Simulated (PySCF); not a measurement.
# Timings for C18H21OP: KT3 and PBE0

C18H21OP (SMILES O=P(c1ccccc1)(c1ccccc1)C1CCCCC1) has 41 atoms, and is taken here as neutral and with spin multiplicity 1. An NMR calculation at the PBE0/pcSseg-2 level (1021 basis functions) needed 2.6 min in PySCF, on 4 threads of an Arm Neoverse V1. Every run below took under five minutes.

Neighbour distances: P–O 1.50 Å, C–P 1.82 to 1.83 Å, C–C 1.39 to 1.53 Å, C–H 1.09 to 1.11 Å. NMR calculations, run with PySCF 2.14.0 (with in-house routines). Settings: pcSseg-2 (1021 functions); density fitting. Each run used 4 threads of an Arm Neoverse V1.

| Method | Mean C shielding (ppm) | Mean H shielding (ppm) | HOMO–LUMO gap (eV) | Wall time |
| --- | --- | --- | --- | --- |
| KT3 | 84.8 | 26.87 | 4.15 | 76 s |
| PBE0 | 80.1 | 26.68 | 6.20 | 2.6 min |

No ratio is drawn from the two times, since the runs differ in settings.

Times are wall-clock times, each measured once on a host shared with other jobs, which makes it rough. The results hold for the settings shown, and need not be converged.
